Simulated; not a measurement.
# NbB63N64 at 3 levels of theory: results, times and hardware

The system is a supercell of composition NbB63N64. A run at the HSE06 level (128 atoms, 1×1×1 shifted k mesh) needed 52 s, on one NVIDIA H100 GPU and 4 threads of an AMD EPYC 7R13 (Zen 3), building on an earlier run. Every run below took under a minute.

Cell: 128 atoms, edges of 9.953, 9.953 and 12.991 Å, angles of 90°, 90° and 120°, 8.71 Å³ per atom. Single points with forces, run with an electronic-structure code. Settings: a 1×1×1 shifted k mesh; spin-polarised; total moment held. Hardware for each run: one NVIDIA H100 GPU and 4 threads of an AMD EPYC 7R13 (Zen 3).
- PBE (plane waves to 420 eV with PAW (an earlier set); started from an earlier run): 4.4 s; gap 0.92 eV, largest force 0.010 eV/Å, net moment 2.00 μB
- r²SCAN (plane waves to 500 eV with PAW (an earlier set)): 4.7 s; gap 1.48 eV, largest force 0.233 eV/Å, net moment 2.00 μB
- HSE06 (plane waves to 420 eV with PAW (an earlier set); started from an earlier run; also populations, field gradients and analysis of states): 52 s; gap 2.17 eV, largest force 0.480 eV/Å, net moment 2.00 μB

No ratio to PBE is drawn for r²SCAN or HSE06, since the runs differ in settings. The gap is 1.25 eV wider with HSE06 than with PBE.

Each time is the wall time of a single run on a host shared with other jobs, which makes it rough. Other jobs may have used the GPU too. The program was a development build of December 2026, and later builds may differ in speed. With spin, its times can include a search for a lower state. Gaps lie between the cell's highest filled and lowest empty level on the k mesh. The 1×1×1 mesh is coarse, and a denser one would cost more. Results belong to these settings; their convergence is not shown here.
